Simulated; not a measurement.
GeSe4 at 4 levels of theory: results, times and hardware

GeSe4 has 5 atoms, and is taken here with a charge of +1 and with spin multiplicity 2. A run at the PBE0-D4/def2-TZVP level (240 basis functions) finished in 20 s, on 4 threads of an Arm Neoverse V2. Every run below took under a minute.

Neighbour distances: Se–Se 2.28 to 2.38 Å, Ge–Se 2.37 Å. Single points, run with an electronic-structure code. Settings: unrestricted; no search from other starts. Each run used 4 threads of an Arm Neoverse V2.

Method     Basis                       Energy (hartree)  Wall time  Notes
PBE-D4     def2-TZVP (240 functions)   −11681.33446      7.5 s      started from an earlier run
r²SCAN-D4  def2-TZVP (240 functions)   −11683.00076      19 s       started from an earlier run
HF         def2-TZVPP (240 functions)  −11674.55576      36 s       also forces
PBE0-D4    def2-TZVP (240 functions)   −11681.66369      20 s

No ratio to PBE-D4/def2-TZVP is drawn for r²SCAN-D4/def2-TZVP or PBE0-D4/def2-TZVP, because of different settings or a start from an earlier run.

The PBE0-D4/def2-TZVP run was launched with:
    dft run in.yaml --threads 4 --pin off --events-out ev --progress --plain --max-ram 4787MiB

Each time is the wall time of a single run on a host shared with other jobs, which makes it rough. The program was a development build of December 2026, and later builds may differ in speed. Results belong to these settings; their convergence is not shown here.
